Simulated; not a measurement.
How long does CCSD(T) take for C5H5N?

C5H5N (SMILES C=CC(=C)C#N) has 11 atoms, and is taken here as neutral and with spin multiplicity 1. A run at the CCSD(T)/def2-SVP level (109 basis functions) needed 13 s, on 2 threads of an Arm Neoverse V2. Every run below took under a minute.

Neighbour distances at the start: C–N 1.17 Å, C–C 1.35 to 1.48 Å, C–H 1.10 Å. Geometry optimisations, run with an electronic-structure code.

Method     Basis                       Energy (hartree)  Dipole (D)  Wall time  Hardware
PBE-D4     def2-SVP (109 functions)    −247.73427        3.80        5.7 s      4 threads, Arm Neoverse V2
r²SCAN-D4  def2-TZVPP (256 functions)  −248.17283        4.13        43 s       4 threads, Arm Neoverse V2
HF         6-31G* (100 functions)      −246.64914        4.35        8.4 s      4 threads, Arm Neoverse V2
B3LYP-D4   def2-TZVPP (256 functions)  −248.34326        4.12        47 s       4 threads, Arm Neoverse V2
PBE0-D4    def2-TZVPP (256 functions)  −248.02196        4.13        36 s       4 threads, Intel Xeon Platinum 8488C (Sapphire Rapids)

No ratio to PBE-D4/def2-SVP is drawn for r²SCAN-D4/def2-TZVPP, B3LYP-D4/def2-TZVPP or PBE0-D4/def2-TZVPP, since the runs differ in hardware or settings.

Another geometry was used too. Neighbour distances: C–N 1.16 Å, C–C 1.34 to 1.47 Å, C–H 1.09 to 1.10 Å. Single points, computed with an electronic-structure code. Hardware for each run: 2 threads of an Arm Neoverse V2.

Method   Basis                       Energy (hartree)  Correlation energy (hartree)  Wall time  Notes
MP2      def2-TZVPP (256 functions)  −247.71608        −0.97475                      6.9 s      6 frozen orbitals
CCSD(T)  def2-SVP (109 functions)    −247.34634        −0.88322                      13 s       6 frozen orbitals

No cost ratio is given, since the runs differ in settings.

The CCSD(T)/def2-SVP run was launched with:
    dft run input.yaml --threads 2 --pin off --max-ram 5220MiB --events-out events.jsonl --progress --plain --runs-dir runs

Each time is the wall time of a single run on a shared host, where other jobs can slow it. The times of the program are those of a development build of December 2026. Unless noted, its times include a search for a lower state from other starts. Results belong to these settings; their convergence is not shown here.
